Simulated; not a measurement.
How long does RPA@PBE take for C16H27Cl7?

C16H27Cl7 (SMILES CCC(Cl)CC(Cl)CC(Cl)CC(Cl)CC(Cl)CC(Cl)CC(C)Cl) has 50 atoms, and is taken here as neutral and with spin multiplicity 1. A run at the RPA@PBE/def2-SVP level (485 basis functions) took 13 s, on one NVIDIA H100 GPU and 2 threads of an AMD EPYC 7R13 (Zen 3), building on an earlier run. Every run below took under a minute.

Neighbour distances: C–Cl 1.83 to 1.85 Å, C–C 1.52 to 1.54 Å, C–H 1.11 Å. Single points, run with an electronic-structure code. Settings: no search from other starts. Hardware for each run: one NVIDIA H100 GPU and 2 threads of an AMD EPYC 7R13 (Zen 3).

Method     Basis                      Energy (hartree)  Correlation energy (hartree)  HOMO–LUMO gap (eV)  Dipole (D)  Wall time  Notes
PBE-D4     def2-TZVP (917 functions)  −3845.60653       –                             5.60                –           8.0 s      density fitting; started from an earlier run
revPBE-D4  def2-TZVP (917 functions)  −3847.10454       –                             5.64                –           9.5 s      density fitting; started from an earlier run
r²SCAN-D4  def2-TZVP (917 functions)  −3847.14825       –                             6.17                –           13 s       density fitting; started from an earlier run
HF         STO-3G (170 functions)     −3796.39781       –                             18.41               –           6.5 s
BHLYP-D4   def2-TZVP (917 functions)  −3847.37215       –                             10.38               –           11 s       density fitting; started from an earlier run
HSE06-D4   cc-pVDZ (485 functions)    −3845.63362       –                             –                   4.22        11 s       density fitting; also forces
ωB97M-V    def2-SVP (485 functions)   −3845.48733       –                             –                   –           13 s       density fitting
MP2        def2-SVP (485 functions)   −3839.88071       −3.22716                      –                   –           11 s       51 frozen orbitals; started from an earlier run
RPA@PBE    def2-SVP (485 functions)   −3841.71966       −5.23874                      –                   –           13 s       51 frozen orbitals; started from an earlier run

No ratio to PBE-D4/def2-TZVP is drawn for the higher levels, because of different settings or a start from an earlier run.

The RPA@PBE/def2-SVP run was launched with:
    dft run in.yaml --threads 2 --pin off --events-out ev --progress --plain --max-ram 32768MiB --backend cuda --devices 0, --max-vram 18GiB

Each time is the wall time of a single run on a shared host, where other jobs can slow it. Other jobs may have used the GPU too. The times of the program are those of a development build of December 2026. The results hold for the settings shown, and need not be converged.
